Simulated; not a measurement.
# Timings for Ag3SbP2: PBE and r²SCAN

The system is a periodic cell of composition Ag3SbP2. A run at the r²SCAN level (6 atoms, 8×8×4 k mesh) finished in 51 s, on 1 thread of an Intel Xeon 6975P-C (Granite Rapids). Every run below took under five minutes.

Cell: 6 atoms, edges of 4.294, 4.294 and 8.042 Å, angles of 90.2°, 90.2° and 59.8°, 21.36 Å³ per atom. Single points with forces and stress, computed with an electronic-structure code. Settings: an 8×8×4 k mesh; no spin polarisation. Hardware for each run: 1 thread of an Intel Xeon 6975P-C (Granite Rapids).
- PBE (plane waves to 420 eV with PAW; also bands on a path, DOS, Bader charges, populations and fields on a grid): 2.2 min; no gap, pressure 0.0 GPa, largest force 0.005 eV/Å
- r²SCAN (plane waves to 500 eV with PAW): 51 s; no gap, pressure −1.5 GPa, largest force 0.359 eV/Å

No cost ratio is given, since the runs differ in settings.

The r²SCAN run was launched with `dft run input.yaml --threads 1 --pin off --max-ram 2560MiB --backend cpu --events-out ev --progress --plain --runs-dir out`.

Each time is the wall time of a single run on a shared host, where other jobs can slow it. The program was a development build of December 2026, and later builds may differ in speed. The results hold for the settings shown, and need not be converged.
